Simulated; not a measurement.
# The cost of calculations on CH6InSi2

CH6InSi2 has 10 atoms, and is taken here with a charge of +1 and with spin multiplicity 1. A run at the CCSD(T)/def2-SVP level (106 basis functions) needed 12 s, on 2 threads of an Intel Xeon Platinum 8259CL (Cascade Lake).

Neighbour distances include: In–Si 3.15 Å, Si–Si 2.21 Å, Si–C 1.86 Å, Si–H 1.49 Å. Single points, computed with an electronic-structure code. Settings: core potential. Each one ran with 2 threads of an Intel Xeon Platinum 8259CL (Cascade Lake).
- MP2 (def2-TZVPP, 249 functions; 15 frozen orbitals): 15 s; energy −808.91312 hartree, correlation energy −0.67002 hartree
- CCSD(T) (def2-SVP, 106 functions; 15 frozen orbitals): 12 s; energy −808.46300 hartree, correlation energy −0.47152 hartree

No ratio is drawn from the two times, since the runs differ in settings.

Another geometry was used too. Neighbour distances include: In–Si 2.95 Å, Si–Si 2.33 Å, Si–C 1.90 Å, Si–H 1.48 to 1.52 Å. Single point, run with an electronic-structure code. Settings: def2-SVP (106 functions); no search from other starts; core potential. r²SCAN-D4 took 2.1 s on 2 threads of an Intel Xeon Platinum 8259CL (Cascade Lake). Result: energy −810.34064 hartree, HOMO–LUMO gap 2.17 eV.

The CCSD(T)/def2-SVP run was launched with `dft run input.yaml --threads 2 --pin off --max-ram 4350MiB --events-out events.jsonl --progress --plain --runs-dir runs`.

Each time is the wall time of a single run on a shared host, where other jobs can slow it. The times of the program are those of a development build of December 2026. Unless noted, its times include a search for a lower state from other starts. Results belong to these settings; their convergence is not shown here.
